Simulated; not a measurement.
# Timings for Zn5S: PBE and r²SCAN

The system is a crystal of composition Zn5S. A run at the r²SCAN level (6 atoms, 8×8×6 k mesh) finished in 2.2 min, on 1 thread of an Arm Neoverse V1. Every run below took under ten minutes.

Cell: 6 atoms, space group Pmm2, edges of 3.896, 3.859 and 7.107 Å, angles of 90°, 17.81 Å³ per atom. Single points with forces and stress, run with an electronic-structure code. Settings: an 8×8×6 k mesh; no spin polarisation. Hardware for each run: 1 thread of an Arm Neoverse V1.

| Method | Basis | Gap (eV) | Pressure (GPa) | Largest force (eV/Å) | Wall time | Notes |
| --- | --- | --- | --- | --- | --- | --- |
| PBE | PAW, 420 eV | none | 0.0 | 0.003 | 5.3 min | also bands on a path, DOS, Bader charges, populations and fields on a grid |
| r²SCAN | PAW, 500 eV | none | −3.1 | 0.135 | 2.2 min |  |

No cost ratio is given, since the runs differ in settings.

The r²SCAN run was launched with `dft run input.yaml --threads 1 --pin off --max-ram 2560MiB --backend cpu --events-out ev --progress --plain --runs-dir out`.

Each time is the wall time of a single run on a host shared with other jobs, which makes it rough. The program was a development build of December 2026, and later builds may differ in speed. The results hold for the settings shown, and need not be converged.
